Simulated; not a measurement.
# B3H3: results and run times by method

B3H3 has 6 atoms, and is taken here with a charge of −1 and with spin multiplicity 2. A run at the CCSD(T)/def2-TZVPPD level (162 basis functions) took 31 s, on 4 threads of an Arm Neoverse V1, building on an earlier run.

Neighbour distances: B–B 1.55 to 1.74 Å, B–H 1.20 Å. Single points, computed with an electronic-structure code. Settings: unrestricted. Each one ran with 4 threads of an Arm Neoverse V1.

| Method | Basis | Energy (hartree) | Correlation energy (hartree) | Wall time | Notes |
| --- | --- | --- | --- | --- | --- |
| LDA | def2-TZVPD (138 functions) | −75.43204 | – | 0.71 s | no search from other starts; started from an earlier run |
| revPBE-D4 | def2-TZVPD (138 functions) | −76.30111 | – | 1.4 s | no search from other starts; started from an earlier run |
| r²SCAN-D4 | def2-TZVPD (138 functions) | −76.25627 | – | 2.6 s | no search from other starts; started from an earlier run |
| B3LYP-D4 | def2-TZVPD (138 functions) | −76.32693 | – | 1.6 s | no search from other starts; started from an earlier run |
| PBE0-D4 | def2-TZVPD (138 functions) | −76.19616 | – | 1.6 s | no search from other starts; started from an earlier run |
| r²SCANh-D4 | def2-TZVPD (138 functions) | −76.25409 | – | 2.7 s | no search from other starts; started from an earlier run |
| B2GP-PLYP | 6-31++G** (72 functions) | −76.15369 | – | 4.5 s | 3 frozen orbitals; also forces |
| MP2 | def2-TZVPD (138 functions) | −76.03003 | −0.31351 | 0.90 s | 3 frozen orbitals; no search from other starts; started from an earlier run |
| RPA@PBE | def2-TZVPD (138 functions) | −76.26542 | −0.57244 | 1.9 s | 3 frozen orbitals; no search from other starts; started from an earlier run |
| CCSD(T) | def2-TZVPPD (162 functions) | −76.08551 | −0.36851 | 31 s | 3 frozen orbitals; no search from other starts; started from an earlier run |

No ratio to LDA/def2-TZVPD is drawn for the higher levels, because of different settings or a start from an earlier run. The highest filled level lies above zero in at least one run, where the extra charge is then held only by the finite basis.

The CCSD(T)/def2-TZVPPD run was launched with `dft run in.yaml --threads 4 --pin off --events-out ev --progress --plain --max-ram 3916MiB`.

Each time is the wall time of a single run on a shared host, where other jobs can slow it. The times of the program are those of a development build of December 2026. Unless noted, its times include a search for a lower state from other starts. Results belong to these settings; their convergence is not shown here.
